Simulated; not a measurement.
# How long does CCSD(T) take for CH4AlNO?

CH4AlNO (SMILES [NH2][AlH][CH]=O) has 8 atoms, and is taken here as neutral and with spin multiplicity 1. A run at the CCSD(T)/def2-TZVPP level (191 basis functions) finished in 46 s, on 2 threads of an Arm Neoverse V1. Every run below took under a minute.

Neighbour distances include: Al–N 1.76 Å, Al–C 2.02 Å, C–O 1.21 Å, Al–H 1.58 Å. Single points, run with an electronic-structure code. Each one ran with 2 threads of an Arm Neoverse V1.

| Method | Basis | Energy (hartree) | Correlation energy (hartree) | HOMO–LUMO gap (eV) | Dipole (D) | Wall time | Notes |
| --- | --- | --- | --- | --- | --- | --- | --- |
| BLYP-D4 | def2-TZVPP (191 functions) | −412.97844 | – | 2.16 | – | 1.9 s |  |
| revPBE-D4 | def2-TZVPP (191 functions) | −412.91250 | – | 2.14 | – | 1.9 s |  |
| B97M-V | def2-TZVPP (191 functions) | −412.91350 | – | 2.68 | – | 9.0 s |  |
| r²SCAN-D4 | def2-TZVPP (191 functions) | −412.88258 | – | 2.52 | 1.69 | 4.2 s | also forces |
| HSE06-D4 | def2-TZVPP (191 functions) | −412.68034 | – | 3.74 | – | 3.0 s |  |
| PBE0-D4 | def2-TZVPP (191 functions) | −412.69506 | – | 4.52 | – | 2.7 s |  |
| ωB97X-V | def2-TZVPP (191 functions) | −412.90538 | – | 9.07 | – | 8.0 s |  |
| B2PLYP | def2-TZVPP (191 functions) | −412.76216 | – | – | – | 4.7 s | 8 frozen orbitals |
| MP2 | def2-QZVPP (361 functions) | −412.25858 | −0.72755 | – | – | 16 s | 8 frozen orbitals |
| RPA@PBE | def2-TZVPP (191 functions) | −412.56474 | −1.09770 | – | – | 6.0 s | 8 frozen orbitals |
| CCSD(T) | def2-TZVPP (191 functions) | −412.24597 | −0.73039 | – | – | 46 s | 8 frozen orbitals |

With matching settings and hardware, B2PLYP/def2-TZVPP took about 2.4 times as long as BLYP-D4/def2-TZVPP, RPA@PBE/def2-TZVPP about 3.1 times and CCSD(T)/def2-TZVPP about 24 times. No ratio to BLYP-D4/def2-TZVPP is drawn for r²SCAN-D4/def2-TZVPP or MP2/def2-QZVPP, since the runs differ in settings.

The CCSD(T)/def2-TZVPP run was launched with `dft run in.yaml --threads 2 --pin off --events-out ev --progress --plain --max-ram 4352MiB`.

Each time is the wall time of a single run on a shared host, where other jobs can slow it. The program was a development build of December 2026, and later builds may differ in speed. Unless noted, its times include a search for a lower state from other starts. The results hold for the settings shown, and need not be converged.
